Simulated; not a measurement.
# How long does CCSD(T) take for C3H5F3O?

C3H5F3O has 12 atoms, and is taken here with a charge of +1 and with spin multiplicity 2. A run at the CCSD(T)/def2-TZVPP level (287 basis functions) finished in 32 s, on one NVIDIA H100 GPU and 2 threads of an AMD EPYC 7R13 (Zen 3).

Neighbour distances: C–F 1.35 to 1.38 Å, C–O 1.37 to 1.41 Å, C–C 1.51 Å, C–H 1.09 to 1.10 Å. Single points, computed with an electronic-structure code. Settings: unrestricted. Hardware for each run: one NVIDIA H100 GPU and 2 threads of an AMD EPYC 7R13 (Zen 3).

| Method | Basis | Energy (hartree) | Correlation energy (hartree) | Wall time | Notes |
| --- | --- | --- | --- | --- | --- |
| PBE-D4 | def2-TZVPP (287 functions) | −491.39226 | – | 8.0 s |  |
| r²SCAN-D4 | def2-TZVPP (287 functions) | −491.66477 | – | 15 s |  |
| B3LYP-D4 | def2-TZVPP (287 functions) | −491.89233 | – | 9.5 s |  |
| PBE0-D4 | def2-TZVPP (287 functions) | −491.38104 | – | 7.5 s |  |
| ωB97M-V | def2-TZVPP (287 functions) | −491.72517 | – | 7.0 s |  |
| B2PLYP | def2-TZVPP (287 functions) | −491.55644 | – | 10 s | 7 frozen orbitals |
| MP2 | def2-QZVPP (549 functions) | −491.08005 | −1.54346 | 11 s | 7 frozen orbitals |
| CCSD(T) | def2-TZVPP (287 functions) | −491.03619 | −1.52102 | 32 s | 7 frozen orbitals |

No ratio to PBE-D4/def2-TZVPP is drawn for the higher levels, because of different settings or searches for a lower state.

The CCSD(T)/def2-TZVPP run was launched with `dft run in.yaml --threads 2 --pin off --events-out ev --progress --plain --max-ram 32768MiB --backend cuda --devices 0, --max-vram 18GiB`.

Each time is the wall time of a single run on a host shared with other jobs, which makes it rough. Other jobs may have used the GPU too. The program was a development build of December 2026, and later builds may differ in speed. Unless noted, its times include a search for a lower state from other starts. Results belong to these settings; their convergence is not shown here.
